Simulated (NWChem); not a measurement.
# Timings for B2H2OF2: SVWN5, MP2 and more

B2H2OF2 (SMILES BOB(F)F) has 7 atoms, and is taken here as neutral and with spin multiplicity 1. A run at the MP2/pcseg-1 level (80 basis functions) needed 15 s in NWChem, on 1 thread of an Intel Xeon Platinum 8488C (Sapphire Rapids). Every run below took under a minute.

Neighbour distances: B–F 1.33 Å, B–O 1.29 to 1.31 Å, B–H 1.18 Å. Single points with forces, run with NWChem 7.3.0.

| Method | Basis | Energy (hartree) | Correlation energy (hartree) | HOMO–LUMO gap (eV) | Dipole (D) | Wall time | Hardware | Notes |
| --- | --- | --- | --- | --- | --- | --- | --- | --- |
| SVWN5 | 6-311+G** (122 functions) | −323.73899 | – | 5.30 | 1.37 | 23 s | 1 thread, Intel Xeon Platinum 8488C (Sapphire Rapids) |  |
| HF | def2-SVP (80 functions) | −324.23203 | – | 15.62 | 1.59 | 7.5 s | 1 thread, Intel Xeon Platinum 8488C (Sapphire Rapids) |  |
| B3LYP | 6-31G* (79 functions) | −326.00833 | – | 7.86 | 1.05 | 13 s | 1 thread, AMD EPYC 9R45 (Zen 5) | Cartesian functions |
| PBE0 | def2-SVP (80 functions) | −325.41621 | – | 8.12 | 1.21 | 20 s | 1 thread, Intel Xeon Platinum 8488C (Sapphire Rapids) |  |
| MP2 | pcseg-1 (80 functions) | −325.09009 | −0.69827 | – | – | 15 s | 1 thread, Intel Xeon Platinum 8488C (Sapphire Rapids) | 5 frozen orbitals |

No ratio to SVWN5/6-311+G** is drawn for B3LYP/6-31G*, PBE0/def2-SVP or MP2/pcseg-1, since the runs differ in hardware or settings.

The MP2/pcseg-1 run was launched with `python run.py`.

Each time is the wall time of a single run on a shared host, where other jobs can slow it. Results belong to these settings; their convergence is not shown here.
